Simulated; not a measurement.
# How long does PBE0 take for Li7Al2?

Li7Al2 has 9 atoms, and is taken here with a charge of −1 and with spin multiplicity 3, which need not be its ground state. A run at the PBE0-D4/def2-TZVPD level (205 basis functions) took 26 s, on 4 threads of an Arm Neoverse V2. Every run below took under a minute.

Neighbour distances: Al–Al 2.47 Å, Li–Al 2.61 to 2.89 Å, Li–Li 2.84 to 3.19 Å. Single points, computed with an electronic-structure code. Settings: def2-TZVPD (205 functions); unrestricted; no search from other starts. Hardware for each run: 4 threads of an Arm Neoverse V2.

| Method | Energy (hartree) | Wall time | Notes |
| --- | --- | --- | --- |
| PBE-D4 | −537.14218 | 11 s | started from an earlier run |
| r²SCAN-D4 | −537.46642 | 42 s | started from an earlier run |
| PBE0-D4 | −537.20278 | 26 s |  |

No ratio to PBE-D4 is drawn for r²SCAN-D4 or PBE0-D4, because of different settings or a start from an earlier run. The highest filled level lies above zero in at least one run, where the extra charge is then held only by the finite basis. ⟨S²⟩ of the unrestricted determinant reaches 2.35, against 2.00 for a pure spin state.

The PBE0-D4 run was launched with `dft run in.yaml --threads 4 --pin off --events-out ev --progress --plain --max-ram 3916MiB`.

Times are wall-clock times, each measured once on a host shared with other jobs, which makes it rough. The program was a development build of December 2026, and later builds may differ in speed. Results belong to these settings; their convergence is not shown here.
